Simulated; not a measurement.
# What HSE06 and B2PLYP cost for C2H11AlAsNSiZn

C2H11AlAsNSiZn has 18 atoms, and is taken here with a charge of +1 and with spin multiplicity 2. A run at the B2PLYP/def2-mTZVP level (203 basis functions) finished in 21 s, on 4 threads of an AMD EPYC 7R13 (Zen 3). Every run below took under a minute.

Neighbour distances include: Si–As 2.42 Å, Zn–Al 2.85 Å, C–As 1.98 to 2.02 Å, Zn–N 2.07 Å. Single points, run with an electronic-structure code. Settings: unrestricted. Each run used 4 threads of an AMD EPYC 7R13 (Zen 3).
- HSE06 (def2-SVPD, 268 functions; also forces): 35 s; energy −4682.78650 hartree
- B2PLYP (def2-mTZVP, 203 functions; 27 frozen orbitals): 21 s; energy −4683.40992 hartree

No ratio is drawn from the two times, since the runs differ in settings.

The B2PLYP/def2-mTZVP run was launched with `dft run in.yaml --threads 4 --pin off --events-out ev --progress --plain --max-ram 66560MiB --backend cpu`.

Times are wall-clock times, each measured once on a host shared with other jobs, which makes it rough. The program was a development build of December 2026, and later builds may differ in speed. Unless noted, its times include a search for a lower state from other starts. The results hold for the settings shown, and need not be converged.
